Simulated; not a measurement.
# Timings for C5H5Cl2FO: r²SCAN, CCSD(T) and more

C5H5Cl2FO (SMILES O=C1CC(C(F)(Cl)Cl)C1) has 14 atoms, and is taken here as neutral and with spin multiplicity 1. A run at the CCSD(T)/def2-SVP level (159 basis functions) took 58 s, on 4 threads of an Arm Neoverse V1. Every run below took under a minute.

Neighbour distances include: C–Cl 1.80 Å, C–F 1.35 Å, C–O 1.20 Å, C–C 1.52 to 1.56 Å. Single points, run with an electronic-structure code. Each one ran with 4 threads of an Arm Neoverse V1.

| Method | Basis | Energy (hartree) | Correlation energy (hartree) | Wall time | Notes |
| --- | --- | --- | --- | --- | --- |
| MP2 | def2-TZVPP (371 functions) | −1287.35035 | −1.66852 | 14 s | 17 frozen orbitals |
| CCSD(T) | def2-SVP (159 functions) | −1286.34463 | −1.40975 | 58 s | 17 frozen orbitals |

No ratio is drawn from the two times, since the runs differ in settings.

Another geometry was used too. Neighbour distances include: C–Cl 1.78 Å, C–F 1.35 Å, C–O 1.19 Å, C–C 1.51 to 1.54 Å. Single point, run with an electronic-structure code. Settings: def2-SVP (159 functions); no search from other starts. r²SCAN-D4 took 2.5 s on 4 threads of an Arm Neoverse V1. Result: energy −1288.16877 hartree.

The CCSD(T)/def2-SVP run was launched with `dft run input.yaml --threads 4 --pin off --max-ram 7830MiB --events-out events.jsonl --progress --plain --runs-dir runs`.

Times are wall-clock times, each measured once on a shared host, where other jobs can slow it. The program was a development build of December 2026, and later builds may differ in speed. Unless noted, its times include a search for a lower state from other starts. Results belong to these settings; their convergence is not shown here.
